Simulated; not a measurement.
# ZnS at 2 levels of theory: results, times and hardware

The system is a periodic cell of composition ZnS. A run at the r²SCAN level (32 atoms, 8×8×1 k mesh) finished in 12 min, on 1 thread of an Arm Neoverse N1.

Cell: 32 atoms, space group P6_3mc, edges of 3.807, 3.807 and 49.828 Å, angles of 90°, 90° and 120°, 19.55 Å³ per atom. Single points with forces and stress, run with an electronic-structure code. Settings: no spin polarisation.

| Method | Basis | k mesh | Gap (eV) | Pressure (GPa) | Largest force (eV/Å) | Wall time | Hardware | Notes |
| --- | --- | --- | --- | --- | --- | --- | --- | --- |
| PBE | PAW, 420 eV | 6×6×1 | 2.15 | 2.3 | 0.008 | 50 s | 4 threads, Intel Xeon at 2.5 GHz (Skylake/Cascade Lake) |  |
| r²SCAN | PAW, 500 eV | 8×8×1 | 2.71 | 0.1 | 0.011 | 12 min | 1 thread, Arm Neoverse N1 | also populations and field gradients |

No cost ratio is given, since the runs differ in hardware and settings.

The r²SCAN run was launched with `dft run input.yaml --threads 1 --pin off --max-ram 3072MiB --backend cpu --events-out ev --progress --plain --runs-dir out`.

Times are wall-clock times, each measured once on a host shared with other jobs, which makes it rough. The times of the program are those of a development build of December 2026. Gaps are read on the k mesh, which can miss the band edges. The results hold for the settings shown, and need not be converged.
